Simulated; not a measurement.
# The cost of calculations on Ca5Ge24

The system is an interface cell of composition Ca5Ge24. A run at the HSE06 level (29 atoms, 8×8×1 k mesh) finished in 15 min, on 16 threads of an Intel Xeon Platinum 8375C (Ice Lake).

Cell: 29 atoms, edges of 4.001, 4.001 and 49.008 Å, angles of 94.7°, 90° and 120°. Single points with forces, run with an electronic-structure code. Settings: no spin polarisation. Hardware for each run: 16 threads of an Intel Xeon Platinum 8375C (Ice Lake).
- PBE (plane waves to 420 eV with PAW; 8×8×1 mesh): 19 s; no gap, largest force 0.100 eV/Å
- r²SCAN (plane waves to 500 eV with PAW; 12×12×1 mesh): 67 s; no gap, largest force 0.188 eV/Å
- HSE06 (plane waves to 420 eV with PAW; 8×8×1 mesh; also fields on a grid): 15 min; no gap, largest force 0.239 eV/Å

No ratio to PBE is drawn for r²SCAN or HSE06, since the runs differ in settings.

The HSE06 run was launched with `dft run input.yaml --threads 16 --pin off --max-ram 45056MiB --backend cpu --events-out ev --progress --plain --runs-dir out`.

Each time is the wall time of a single run on a host shared with other jobs, which makes it rough. The program was a development build of December 2026, and later builds may differ in speed. Results belong to these settings; their convergence is not shown here.
